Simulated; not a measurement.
# TiRu3O8: results and run times by method

The system is a crystal of composition TiRu3O8. A run at the r²SCAN level (12 atoms, 10×10×4 k mesh) finished in 82 s, on 4 threads of an Intel Xeon Platinum 8375C (Ice Lake). Every run below took under five minutes.

Cell: 12 atoms, space group P-4m2, edges of 3.820, 3.820 and 9.984 Å, angles of 90°, 12.14 Å³ per atom. Single points with forces and stress, computed with an electronic-structure code. Settings: no spin polarisation. Each one ran with 4 threads of an Intel Xeon Platinum 8375C (Ice Lake).
- PBE (plane waves to 420 eV with PAW; 6×6×2 mesh): 3.3 s; no gap, pressure 0.2 GPa, largest force 0.164 eV/Å
- r²SCAN (plane waves to 500 eV with PAW; 10×10×4 mesh; also bands on a path, DOS and populations): 82 s; no gap, pressure −5.0 GPa, largest force 0.091 eV/Å

No cost ratio is given, since the runs differ in settings.

The r²SCAN run was launched with `dft run input.yaml --threads 4 --pin off --max-ram 8192MiB --backend cpu --events-out ev --progress --plain --runs-dir out`.

Times are wall-clock times, each measured once on a shared host, where other jobs can slow it. The program was a development build of December 2026, and later builds may differ in speed. The results hold for the settings shown, and need not be converged.
